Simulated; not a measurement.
The cost of calculations on Ga49N47

The system is a supercell of composition Ga49N47 with a charge of +3 per cell. A run at the HSE06 level (96 atoms, 1×1×1 shifted k mesh) finished in 72 s, on one NVIDIA GB200 GPU and 8 threads of an Arm Neoverse V2. Every run below took under five minutes.

Cell: 96 atoms, edges of 9.548, 11.025 and 10.371 Å, angles of 90°, 11.37 Å³ per atom. Single point with forces, populations and analysis of states, computed with an electronic-structure code. Settings: plane waves to 420 eV with PAW; a 1×1×1 shifted k mesh; spin-polarised; symmetry off. HSE06 took 72 s on one NVIDIA GB200 GPU and 8 threads of an Arm Neoverse V2. Result: gap 1.32 eV, largest force 0.355 eV/Å, net moment 1.00 μB.

Starting cell: 96 atoms, edges of 9.548, 11.025 and 10.371 Å, angles of 90°, 11.37 Å³ per atom. Its atoms' positions may differ from those above. Relaxation of the atoms, run with an electronic-structure code. Further output: populations. Settings: plane waves to 420 eV with PAW; a 1×1×1 shifted k mesh; spin-polarised; symmetry off. PBEsol took 19 s on one NVIDIA GB200 GPU and 8 threads of an Arm Neoverse V2. Result: gap 0.45 eV, net moment 1.00 μB.

The HSE06 run was launched with:
    dft run in.yaml --threads 8 --pin off --max-ram 118750MiB --runs-dir r --events-out ev --progress --plain --backend cuda --devices 0, --max-vram 170GiB

Times are wall-clock times, each measured once on a host shared with other jobs, which makes it rough. Other jobs may have used the GPU too. The program was a development build of December 2026, and later builds may differ in speed. With spin, its times can include a search for a lower state. Gaps lie between the cell's highest filled and lowest empty level on the k mesh. The results hold for the settings shown, and need not be converged.
